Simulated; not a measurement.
# SiN2H3Cl: results and run times by method

SiN2H3Cl (SMILES N.N#[Si]Cl) has 7 atoms, and is taken here as neutral and with spin multiplicity 1. A run at the r²SCAN-D4/def2-SVP level (79 basis functions) finished in 3.6 s, on 1 thread of an Arm Neoverse N1. Every run below took under ten seconds.

Neighbour distances: Si–Cl 1.98 Å, Si–N 1.56 Å, N–H 1.01 Å. No bond of normal length joins SiNCl and NH3, which come within 2.56 Å. Single points, computed with an electronic-structure code. Hardware for each run: 1 thread of an Arm Neoverse N1.

| Method | Basis | Energy (hartree) | HOMO–LUMO gap (eV) | Wall time | Notes |
| --- | --- | --- | --- | --- | --- |
| r²SCAN-D4 | def2-SVP (79 functions) | −860.49626 | 3.05 | 3.6 s | no search from other starts |
| HF | STO-3G (31 functions) | −849.24517 | – | 0.32 s |  |

No ratio is drawn from the two times, since the runs differ in settings.

The r²SCAN-D4/def2-SVP run was launched with `dft run input.yaml --threads 1 --pin off --max-ram 2610MiB --events-out events.jsonl --progress --plain --runs-dir runs`.

Times are wall-clock times, each measured once on a shared host, where other jobs can slow it. The times of the program are those of a development build of December 2026. Unless noted, its times include a search for a lower state from other starts. Results belong to these settings; their convergence is not shown here.
